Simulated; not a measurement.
# Hf32AsO62 at 4 levels of theory: results, times and hardware

The system is a supercell of composition Hf32AsO62. A run at the HSE06 level (95 atoms, 1×1×1 shifted k mesh) needed 1.7 min, on one NVIDIA GB200 GPU and 8 threads of an Arm Neoverse V2. Every run below took under five minutes.

Cell: 95 atoms, edges of 10.192, 10.353 and 10.541 Å, angles of 90°, 99.6° and 90°, 11.54 Å³ per atom. Single points with forces, populations and analysis of states, run with an electronic-structure code. Settings: a 1×1×1 shifted k mesh; spin-polarised; symmetry off.

| Method | Basis | Gap (eV) | Largest force (eV/Å) | Net moment (μB) | Wall time | Hardware |
| --- | --- | --- | --- | --- | --- | --- |
| PBE | PAW, 420 eV | 0.74 | 0.284 | 1.00 | 12 s | 1 × NVIDIA H100 + 4 threads, AMD EPYC 7R13 (Zen 3) |
| r²SCAN | PAW, 500 eV | 1.08 | 0.294 | 1.00 | 19 s | 1 × NVIDIA H100 + 4 threads, AMD EPYC 7R13 (Zen 3) |
| HSE06 | PAW, 420 eV | 1.53 | 0.199 | 1.00 | 1.7 min | 1 × NVIDIA GB200 + 8 threads, Arm Neoverse V2 |
| PBE0 | PAW, 420 eV | 2.25 | 0.203 | 1.00 | 3.5 min | 1 × NVIDIA H100 + 4 threads, AMD EPYC 7R13 (Zen 3) |

No ratio to PBE is drawn for r²SCAN, HSE06 or PBE0, because of different hardware or settings or searches for a lower state. The gap is 0.79 eV wider with HSE06 than with PBE.

The HSE06 run was launched with `dft run in.yaml --threads 8 --pin off --max-ram 118750MiB --runs-dir r --events-out ev --progress --plain --backend cuda --devices 0, --max-vram 170GiB`.

Each time is the wall time of a single run on a shared host, where other jobs can slow it. Other jobs may have used the GPU too. The program was a development build of December 2026, and later builds may differ in speed. With spin, its times can include a search for a lower state. Gaps lie between the cell's highest filled and lowest empty level on the k mesh. The results hold for the settings shown, and need not be converged.
